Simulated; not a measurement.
What r²SCAN and HSE06 cost for Sr2Bi2Se3O2

The system is a crystal of composition Sr2Bi2Se3O2. A run at the HSE06 level (18 atoms, 2×4×2 k mesh) needed 4.2 min, on 6 threads of an AMD EPYC 9R45 (Zen 5).

Cell: 18 atoms, space group C2/m, edges of 9.548, 4.236 and 13.326 Å, angles of 90°, 123.2° and 90°, 25.05 Å³ per atom. Single points with forces, stress, DOS, Bader charges, populations and fields on a grid, run with an electronic-structure code. Settings: no spin polarisation. Each one ran with 6 threads of an AMD EPYC 9R45 (Zen 5).

Method  Basis                         k mesh  Gap (eV)  Pressure (GPa)  Largest force (eV/Å)  Wall time  Notes
r²SCAN  PAW (an earlier set), 500 eV  4×6×2   1.40      −0.2            0.379                 56 s       also bands on a path
HSE06   PAW (an earlier set), 420 eV  2×4×2   1.51      −0.7            0.298                 4.2 min    also bands on a path
PBE0    PAW (an earlier set), 420 eV  2×4×2   2.13      −0.7            0.296                 2.2 min

No ratio to r²SCAN is drawn for HSE06 or PBE0, since the runs differ in settings.

Starting cell: 18 atoms, space group P2_1/c, edges of 9.500, 4.085 and 13.437 Å, angles of 90°, 122.9° and 90°, 24.33 Å³ per atom. Relaxation of cell and atoms, run with an electronic-structure code. Settings: plane waves to 500 eV with PAW (an earlier set); a 2×2×2 k mesh; no spin polarisation. r²SCAN took 30 s on 6 threads of an AMD EPYC 9R45 (Zen 5). Result: relaxed volume 25.05 Å³/atom, gap 1.38 eV.

The HSE06 run was launched with:
    dft run input.yaml --threads 6 --pin off --max-ram 14336MiB --backend cpu --events-out ev --progress --plain --runs-dir out

Times are wall-clock times, each measured once on a shared host, where other jobs can slow it. The program was a development build of December 2026, and later builds may differ in speed. Gaps are read on the k mesh, which can miss the band edges. The 2×2×2 mesh is coarse, and a denser one would cost more. Results belong to these settings; their convergence is not shown here.
